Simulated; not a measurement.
# How long does CCSD(T) take for C3H8S2Si2?

C3H8S2Si2 (SMILES C=C1C[SiH2]S[SiH2]S1) has 15 atoms, and is taken here as neutral and with spin multiplicity 1. A run at the CCSD(T)/def2-SVP level (154 basis functions) needed 29 s, on 4 threads of an Arm Neoverse V1. Every run below took under a minute.

Neighbour distances include: Si–S 2.16 to 2.18 Å, C–S 1.80 Å, Si–C 1.91 Å, C–C 1.34 to 1.51 Å. Single points, run with an electronic-structure code. Each run used 4 threads of an Arm Neoverse V1.
- MP2 (def2-TZVPP, 373 functions; 23 frozen orbitals): 18 s; energy −1492.42704 hartree, correlation energy −1.08214 hartree
- CCSD(T) (def2-SVP, 154 functions; 23 frozen orbitals): 29 s; energy −1491.70202 hartree, correlation energy −0.97019 hartree

No ratio is drawn from the two times, since the runs differ in settings.

Another geometry was used too. Neighbour distances include: Si–S 2.15 Å, C–S 1.79 Å, Si–C 1.91 Å, C–C 1.32 to 1.49 Å. Single point, run with an electronic-structure code. Settings: def2-SVP (154 functions); no search from other starts. r²SCAN-D4 took 2.5 s on 4 threads of an Arm Neoverse V1. Result: energy −1493.87300 hartree.

The CCSD(T)/def2-SVP run was launched with `dft run input.yaml --threads 4 --pin off --max-ram 7830MiB --events-out events.jsonl --progress --plain --runs-dir runs`.

Each time is the wall time of a single run on a shared host, where other jobs can slow it. The program was a development build of December 2026, and later builds may differ in speed. Unless noted, its times include a search for a lower state from other starts. Results belong to these settings; their convergence is not shown here.
